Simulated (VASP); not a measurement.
# The cost of calculations on BaTl2Sn2

The system is a crystal of composition BaTl2Sn2. A run at the HSE06 level (5 atoms, 2×2×2 k mesh) took 27 min in VASP, with 1 MPI rank on an Intel Xeon Platinum 8259CL (Cascade Lake).

Cell: 5 atoms, space group I4/mmm, edges of 5.063, 5.063 and 6.964 Å, angles of 68.7°, 68.7° and 90°, 30.63 Å³ per atom. Single points with forces, stress and fields on a grid, computed with VASP 6.6.1. Settings: no spin polarisation.

| Method | Basis | k mesh | Gap (eV) | Pressure (GPa) | Largest force (eV/Å) | Wall time | Hardware |
| --- | --- | --- | --- | --- | --- | --- | --- |
| PBE | PAW (Ba_sv, Sn_d, Tl_d), 500 eV | 7×7×7 | none | 5.7 | 0.847 | 2.9 min | 1 MPI rank, Intel Xeon |
| HSE06 | PAW (Ba_sv, Sn_d, Tl_d), 400 eV | 2×2×2 | none | 5.9 | 0.882 | 27 min | 1 MPI rank, Intel Xeon Platinum 8259CL (Cascade Lake) |

No ratio is drawn from the two times, since the runs differ in hardware and settings. The forces show that the atoms are well away from equilibrium. The time of HSE06 includes a first step with PBE, which took 35 s.

Each step of the HSE06 run was launched with `mpirun -np 1 vasp_std > vasp.out`.

Each time is the wall time of a single run on a host shared with other jobs, which makes it rough. The 2×2×2 mesh is coarse, and a denser one would cost more. The results hold for the settings shown, and need not be converged.
